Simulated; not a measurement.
# What PBE and CCSD(T) cost for C2H3OSi

C2H3OSi has 7 atoms, and is taken here with a charge of −1 and with spin multiplicity 1. A run at the CCSD(T)/def2-TZVPPD level (213 basis functions) took 88 s, on 2 threads of an Arm Neoverse V1. Every run below took under five minutes.

Neighbour distances: Si–C 1.63 Å, C–O 1.38 to 1.61 Å, O–H 0.96 Å, C–H 1.10 Å. Single points, computed with an electronic-structure code. Settings: def2-TZVPPD (213 functions). Each one ran with 2 threads of an Arm Neoverse V1.
- PBE-D4: 2.9 s; energy −442.28458 hartree
- r²SCAN-D4: 5.5 s; energy −442.48937 hartree
- B3LYP-D4: 4.5 s; energy −442.63612 hartree
- PBE0-D4: 3.9 s; energy −442.30299 hartree, HOMO–LUMO gap 4.19 eV
- ωB97M-V: 13 s; energy −442.52799 hartree
- CCSD(T) (8 frozen orbitals): 88 s; energy −441.86062 hartree, correlation energy −0.75702 hartree

At the same numerical settings on the same kind of machine, r²SCAN-D4 took about 1.9 times as long as PBE-D4, ωB97M-V about 4.5 times and CCSD(T) about 31 times.

The CCSD(T) run was launched with `dft run in.yaml --threads 2 --pin off --events-out ev --progress --plain --max-ram 4352MiB`.

Times are wall-clock times, each measured once on a shared host, where other jobs can slow it. The program was a development build of December 2026, and later builds may differ in speed. Unless noted, its times include a search for a lower state from other starts. The results hold for the settings shown, and need not be converged.
